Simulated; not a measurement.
C2H8BN at 12 levels of theory: results, times and hardware

C2H8BN has 12 atoms, and is taken here as neutral and with spin multiplicity 1. A run at the CCSD(T)/def2-TZVPP level (236 basis functions) finished in 89 s, on 4 threads of an Intel Xeon at 2.5 GHz. Every run below took under five minutes.

Neighbour distances include: C–N 1.44 Å, B–N 1.39 Å, B–C 1.57 Å, N–H 1.01 Å. The geometry need not be a minimum. Single points, run with an electronic-structure code. Each run used 4 threads of an Intel Xeon at 2.5 GHz.

Method     Basis                       Energy (hartree)  Correlation energy (hartree)  HOMO–LUMO gap (eV)  Wall time  Notes
BLYP-D4    def2-TZVPP (236 functions)  −160.66053        –                             –                   3.0 s
PBE-D4     def2-TZVPP (236 functions)  −160.50598        –                             –                   2.7 s
B97M-V     def2-TZVPP (236 functions)  −160.73401        –                             –                   9.1 s
r²SCAN-D4  def2-TZVPP (236 functions)  −160.62941        –                             –                   4.6 s
HF         STO-3G (28 functions)       −157.63358        –                             –                   0.30 s
B3LYP-D4   def2-TZVPP (236 functions)  −160.75811        –                             –                   3.1 s
PBE0-D4    def2-TZVPP (236 functions)  −160.53381        –                             8.41                3.4 s
ωB97M-V    def2-TZVPP (236 functions)  −160.63953        –                             –                   8.6 s
PBE-QIDH   def2-TZVPP (236 functions)  −160.50653        –                             –                   6.5 s      4 frozen orbitals
MP2        def2-QZVPP (468 functions)  −160.35545        −0.71737                      –                   33 s       4 frozen orbitals
RPA@PBE    def2-TZVPP (236 functions)  −160.73782        −1.14564                      –                   6.5 s      4 frozen orbitals
CCSD(T)    def2-TZVPP (236 functions)  −160.37519        −0.74503                      –                   89 s       4 frozen orbitals

With matching settings and hardware, PBE-QIDH/def2-TZVPP took about 2.4 times as long as PBE-D4/def2-TZVPP, RPA@PBE/def2-TZVPP about 2.4 times and CCSD(T)/def2-TZVPP about 33 times. No ratio to PBE-D4/def2-TZVPP is drawn for MP2/def2-QZVPP, since the runs differ in settings.

The CCSD(T)/def2-TZVPP run was launched with:
    dft run in.yaml --threads 4 --pin off --events-out ev --progress --plain --max-ram 9574MiB

Times are wall-clock times, each measured once on a shared host, where other jobs can slow it. The program was a development build of December 2026, and later builds may differ in speed. Unless noted, its times include a search for a lower state from other starts. Results belong to these settings; their convergence is not shown here.
